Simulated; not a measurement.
# The cost of calculations on C4H6O

C4H6O (SMILES O=C1CCC1) has 11 atoms, and is taken here as neutral and with spin multiplicity 3, which need not be its ground state. A run at the CCSD(T)/def2-SVP level (100 basis functions) finished in 4.3 min, on 1 thread of an Arm Neoverse V1. Every run below took under five minutes.

Neighbour distances: C–O 1.19 Å, C–C 1.53 to 1.55 Å, C–H 1.09 Å. Single points, computed with an electronic-structure code. Settings: def2-SVP (100 functions); unrestricted. Each run used 1 thread of an Arm Neoverse V1.

| Method | Energy (hartree) | Correlation energy (hartree) | Wall time | Notes |
| --- | --- | --- | --- | --- |
| PBE | −230.63740 | – | 15 s |  |
| SVWN5 | −228.93392 | – | 8.4 s |  |
| r²SCAN | −230.78868 | – | 31 s |  |
| HF | −229.50566 | – | 13 s |  |
| B3LYP | −230.92174 | – | 21 s |  |
| PBE0 | −230.65789 | – | 23 s |  |
| ωB97M-V | −230.81066 | – | 2.8 min |  |
| B2PLYP | −230.66556 | – | 25 s | 5 frozen orbitals |
| MP2 | −230.17920 | −0.67354 | 10 s | 5 frozen orbitals |
| RPA@PBE | −230.58618 | −1.13825 | 30 s | 5 frozen orbitals |
| CCSD(T) | −230.26270 | −0.75704 | 4.3 min | 5 frozen orbitals |

No ratio to PBE is drawn for the higher levels, because of different settings or searches for a lower state. MP2 gives 89 % of the correlation energy of CCSD(T).

The CCSD(T) run was launched with `dft run run.yaml --threads 1 --pin off --max-ram 3480MiB --events-out events.jsonl --progress --plain --runs-dir runs`.

Each time is the wall time of a single run on a shared host, where other jobs can slow it. The times of the program are those of a development build of December 2026. Unless noted, its times include a search for a lower state from other starts. Results belong to these settings; their convergence is not shown here.
